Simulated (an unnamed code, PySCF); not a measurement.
# C2H10OSi4: results and run times by method

C2H10OSi4 (SMILES C#C[SiH](O[SiH3])[SiH2][SiH3]) has 17 atoms, and is taken here as neutral and with spin multiplicity 1. A run at the CCSD(T)/def2-SVP level (164 basis functions) took 54 s in the unnamed code, on 2 threads of an Intel Xeon at 2.7 GHz.

Neighbour distances include: Si–Si 2.36 Å, Si–O 1.66 Å, Si–C 1.84 Å, C–C 1.22 Å. Single points, computed with the unnamed code. Hardware for each run: 2 threads of an Intel Xeon at 2.7 GHz.
- MP2 (def2-TZVPP, 401 functions; 23 frozen orbitals): 27 s; energy −1313.32301 hartree, correlation energy −1.02645 hartree
- CCSD(T) (def2-SVP, 164 functions; 23 frozen orbitals): 54 s; energy −1312.63584 hartree, correlation energy −0.94213 hartree

No ratio is drawn from the two times, since the runs differ in settings.

Another geometry was used too. Neighbour distances include: Si–Si 2.31 to 2.32 Å, Si–O 1.62 to 1.63 Å, Si–C 1.86 Å, C–C 1.20 Å. NMR calculation with field gradients, run with PySCF 2.14.0 (with in-house routines). Settings: pcSseg-1 (197 functions); density fitting; PBE0. Result: mean C shielding 88.8 ppm, mean H shielding 27.63 ppm, HOMO–LUMO gap 6.94 eV.

Another geometry was used too. Neighbour distances include: Si–Si 2.31 to 2.32 Å, Si–O 1.61 to 1.64 Å, Si–C 1.86 Å, C–C 1.20 Å. Single point, run with the unnamed code. Settings: def2-SVP (164 functions); no search from other starts. r²SCAN-D4 took 3.9 s on 2 threads of an Intel Xeon at 2.7 GHz. Result: energy −1314.74170 hartree, HOMO–LUMO gap 5.33 eV.

The CCSD(T)/def2-SVP run was launched with `dft run input.yaml --threads 2 --pin off --max-ram 5220MiB --events-out events.jsonl --progress --plain --runs-dir runs`.

Times are wall-clock times, each measured once on a shared host, where other jobs can slow it. The times of the unnamed code are those of a development build of December 2026. Unless noted, its times include a search for a lower state from other starts. The results hold for the settings shown, and need not be converged.
